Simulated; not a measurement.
How long does r²SCAN take for LiSiH2F?

LiSiH2F (SMILES [LiH-][SiH+]F) has 5 atoms, and is taken here as neutral and with spin multiplicity 1. A run at the r²SCAN-D4/def2-SVP level (51 basis functions) finished in 1.1 s, on 1 thread of an Arm Neoverse V2. Every run below took under ten seconds.

Neighbour distances: Si–F 1.63 Å, Li–Si 2.62 Å, Si–H 1.48 Å, Li–H 1.41 Å. Single points, run with an electronic-structure code. Each run used 1 thread of an Arm Neoverse V2.

Method     Basis                    Energy (hartree)  Wall time  Notes
r²SCAN-D4  def2-SVP (51 functions)  −397.74931        1.1 s      no search from other starts
HF         STO-3G (21 functions)    −392.08359        0.08 s

No ratio is drawn from the two times, since the runs differ in settings.

The r²SCAN-D4/def2-SVP run was launched with:
    dft run input.yaml --threads 1 --pin off --max-ram 2610MiB --events-out events.jsonl --progress --plain --runs-dir runs

Times are wall-clock times, each measured once on a shared host, where other jobs can slow it. The program was a development build of December 2026, and later builds may differ in speed. Unless noted, its times include a search for a lower state from other starts. The results hold for the settings shown, and need not be converged.
